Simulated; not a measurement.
# Y3Al5N8 at 2 levels of theory: results, times and hardware

The system is a crystal of composition Y3Al5N8. A relaxation of cell and atoms at the r²SCAN level (16 atoms, 6×6×6 k mesh) took 6.2 min, on 2 threads of an Intel Xeon Platinum 8259CL (Cascade Lake). Every run below took under ten minutes.

Starting cell: 16 atoms, space group P3m1, edges of 4.951, 6.897 and 6.897 Å, angles of 120°, 90° and 90°, 12.75 Å³ per atom. Relaxation of cell and atoms, run with an electronic-structure code. Settings: plane waves to 500 eV with PAW; a 6×6×6 k mesh; no spin polarisation. r²SCAN took 6.2 min on 2 threads of an Intel Xeon Platinum 8259CL (Cascade Lake). Result: relaxed volume 13.15 Å³/atom, gap 2.35 eV.

Starting cell: 16 atoms, space group P3m1, edges of 4.980, 6.933 and 6.933 Å, angles of 120°, 90° and 90°, 12.96 Å³ per atom. Relaxation of cell and atoms, run with an electronic-structure code. Settings: plane waves to 420 eV with PAW; a 6×6×6 k mesh; no spin polarisation. PBE took 4.4 min on 2 threads of an AMD EPYC 7R43 (Zen 3). Result: relaxed volume 13.38 Å³/atom, gap 1.83 eV.

The r²SCAN run was launched with `dft run input.yaml --threads 2 --pin off --max-ram 5120MiB --backend cpu --events-out ev --progress --plain --runs-dir out`.

Each time is the wall time of a single run on a shared host, where other jobs can slow it. The program was a development build of December 2026, and later builds may differ in speed. Gaps are read on the k mesh, which can miss the band edges. Results belong to these settings; their convergence is not shown here.
